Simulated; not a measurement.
# The cost of calculations on C6H16Cl2N2Sn

C6H16Cl2N2Sn (SMILES CC[N](C)[Sn]([Cl])([Cl])[N](C)CC) has 27 atoms, and is taken here as neutral and with spin multiplicity 1. A run at the CCSD(T)/def2-TZVPP level (606 basis functions) finished in 1.7 min, on one NVIDIA H100 GPU and 11 threads of an AMD EPYC 7R13 (Zen 3). Every run below took under five minutes.

Neighbour distances include: Sn–Cl 2.33 to 2.34 Å, Sn–N 2.00 to 2.01 Å, C–N 1.45 to 1.46 Å, C–C 1.51 to 1.52 Å. Single points, computed with an electronic-structure code. Settings: core potential. Each run used one NVIDIA H100 GPU and 11 threads of an AMD EPYC 7R13 (Zen 3).

| Method | Basis | Energy (hartree) | Correlation energy (hartree) | HOMO–LUMO gap (eV) | Dipole (D) | Wall time | Notes |
| --- | --- | --- | --- | --- | --- | --- | --- |
| LDA | def2-TZVPP (606 functions) | −1476.27759 | – | 2.87 | – | 9.0 s |  |
| revPBE-D4 | def2-TZVPP (606 functions) | −1482.56622 | – | 3.08 | – | 7.0 s |  |
| B97M-V | def2-TZVPP (606 functions) | −1482.48702 | – | 3.66 | – | 7.0 s |  |
| r²SCAN-D4 | def2-TZVPP (606 functions) | −1482.54920 | – | 3.47 | 3.16 | 8.5 s | also forces |
| BHLYP-D4 | def2-TZVPP (606 functions) | −1482.47178 | – | 7.54 | – | 6.5 s |  |
| HSE06-D4 | def2-TZVPP (606 functions) | −1481.99738 | – | 4.49 | – | 7.5 s |  |
| PBE0-D4 | def2-TZVPP (606 functions) | −1482.03657 | – | 5.26 | – | 7.0 s |  |
| B2PLYP | def2-TZVPP (606 functions) | −1481.94248 | – | – | – | 11 s | 22 frozen orbitals |
| MP2 | def2-QZVPP (1158 functions) | −1480.59106 | −2.53402 | – | – | 9.0 s | 22 frozen orbitals |
| RPA@PBE | def2-TZVPP (606 functions) | −1481.39060 | −3.51200 | – | – | 9.0 s | 22 frozen orbitals |
| CCSD(T) | def2-TZVPP (606 functions) | −1480.38246 | −2.37018 | – | – | 1.7 min | 22 frozen orbitals |

No ratio to LDA/def2-TZVPP is drawn for the higher levels, because of different settings or a GPU on a shared host.

The CCSD(T)/def2-TZVPP run was launched with `dft run in.yaml --threads 11 --pin off --events-out ev --progress --plain --max-ram 174080MiB --backend cuda --devices 0, --max-vram 75GiB`.

Each time is the wall time of a single run on a shared host, where other jobs can slow it. The program was a development build of December 2026, and later builds may differ in speed. Unless noted, its times include a search for a lower state from other starts. The results hold for the settings shown, and need not be converged.
